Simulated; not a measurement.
# How long does r²SCAN take for Lu2Au2In?

The system is a crystal of composition Lu2Au2In. A relaxation of cell and atoms at the r²SCAN level (10 atoms, 6×6×10 k mesh) took 24 min, on 1 thread of an Intel Xeon Platinum 8259CL (Cascade Lake).

Starting cell: 10 atoms, space group P4/mbm, edges of 7.932, 7.932 and 3.613 Å, angles of 90°, 22.73 Å³ per atom. Relaxations of cell and atoms, computed with an electronic-structure code. Settings: a 6×6×10 k mesh; no spin polarisation.
- PBE (plane waves to 420 eV with PAW): 9.5 min on 1 thread of an Arm Neoverse V2; relaxed volume 22.73 Å³/atom, no gap
- r²SCAN (plane waves to 500 eV with PAW): 24 min on 1 thread of an Intel Xeon Platinum 8259CL (Cascade Lake); relaxed volume 22.11 Å³/atom, no gap

No cost ratio is given, since the runs differ in hardware and settings.

The r²SCAN run was launched with `dft run input.yaml --threads 1 --pin off --max-ram 2560MiB --backend cpu --events-out ev --progress --plain --runs-dir out`.

Times are wall-clock times, each measured once on a host shared with other jobs, which makes it rough. The program was a development build of December 2026, and later builds may differ in speed. The results hold for the settings shown, and need not be converged.
